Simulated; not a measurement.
# What BLYP and CCSD(T) cost for AlBSi2H8

AlBSi2H8 has 12 atoms, and is taken here as neutral and with spin multiplicity 1. A run at the CCSD(T)/def2-TZVPP level (269 basis functions) took 91 s, on 4 threads of an Arm Neoverse V2. Every run below took under five minutes.

Neighbour distances include: Al–Si 2.64 to 2.82 Å, B–Si 1.85 to 1.98 Å, Al–B 2.28 Å, Si–H 1.48 to 1.57 Å. Single points, run with an electronic-structure code. Hardware for each run: 4 threads of an Arm Neoverse V2.

| Method | Basis | Energy (hartree) | Correlation energy (hartree) | HOMO–LUMO gap (eV) | Dipole (D) | Wall time | Notes |
| --- | --- | --- | --- | --- | --- | --- | --- |
| BLYP-D4 | def2-TZVPP (269 functions) | −851.04281 | – | 3.20 | – | 3.1 s |  |
| revPBE-D4 | def2-TZVPP (269 functions) | −850.90931 | – | 3.23 | – | 3.1 s |  |
| B97M-V | def2-TZVPP (269 functions) | −850.87776 | – | 3.52 | – | 9.5 s |  |
| r²SCAN-D4 | def2-TZVPP (269 functions) | −850.96178 | – | 3.52 | 1.24 | 6.5 s | also forces |
| HSE06-D4 | def2-TZVPP (269 functions) | −850.64496 | – | 4.09 | – | 4.9 s |  |
| PBE0-D4 | def2-TZVPP (269 functions) | −850.66778 | – | 4.84 | – | 4.9 s |  |
| ωB97X-V | def2-TZVPP (269 functions) | −850.91969 | – | 8.84 | – | 11 s |  |
| PBE-QIDH | def2-TZVPP (269 functions) | −850.39118 | – | – | – | 8.0 s | 16 frozen orbitals |
| MP2 | def2-QZVPP (507 functions) | −849.61564 | −0.49811 | – | – | 34 s | 16 frozen orbitals |
| RPA@PBE | def2-TZVPP (269 functions) | −849.95647 | −0.92454 | – | – | 8.0 s | 16 frozen orbitals |
| CCSD(T) | def2-TZVPP (269 functions) | −849.64771 | −0.55622 | – | – | 91 s | 16 frozen orbitals |

At the same numerical settings on the same kind of machine, PBE-QIDH/def2-TZVPP took about 2.6 times as long as BLYP-D4/def2-TZVPP, RPA@PBE/def2-TZVPP about 2.6 times and CCSD(T)/def2-TZVPP about 29 times. No ratio to BLYP-D4/def2-TZVPP is drawn for r²SCAN-D4/def2-TZVPP or MP2/def2-QZVPP, since the runs differ in settings.

The CCSD(T)/def2-TZVPP run was launched with `dft run in.yaml --threads 4 --pin off --events-out ev --progress --plain --max-ram 10444MiB`.

Times are wall-clock times, each measured once on a shared host, where other jobs can slow it. The times of the program are those of a development build of December 2026. Unless noted, its times include a search for a lower state from other starts. The results hold for the settings shown, and need not be converged.
